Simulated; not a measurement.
C5H5Na at 2 levels of theory: results, times and hardware

C5H5Na has 11 atoms, and is taken here as neutral and with spin multiplicity 1. A run at the r²SCAN-D4/def2-SVP level (110 basis functions) took 11 s, on 2 threads of an AMD EPYC (Zen 3). Every run below took under a minute.

Neighbour distances: Na–C 2.51 to 2.63 Å, C–C 1.36 to 1.42 Å, Na–H 1.61 Å, C–H 1.07 to 1.08 Å. Single points, computed with an electronic-structure code. Each run used 2 threads of an AMD EPYC (Zen 3).

Method     Basis                     Energy (hartree)  Wall time  Notes
r²SCAN-D4  def2-SVP (110 functions)  −355.26234        11 s       no search from other starts
HF         STO-3G (39 functions)     −349.43052        1.2 s

No ratio is drawn from the two times, since the runs differ in settings.

The r²SCAN-D4/def2-SVP run was launched with:
    dft run input.yaml --threads 2 --pin off --max-ram 4350MiB --events-out events.jsonl --progress --plain --runs-dir runs

Times are wall-clock times, each measured once on a shared host, where other jobs can slow it. The program was a development build of December 2026, and later builds may differ in speed. Unless noted, its times include a search for a lower state from other starts. The results hold for the settings shown, and need not be converged.
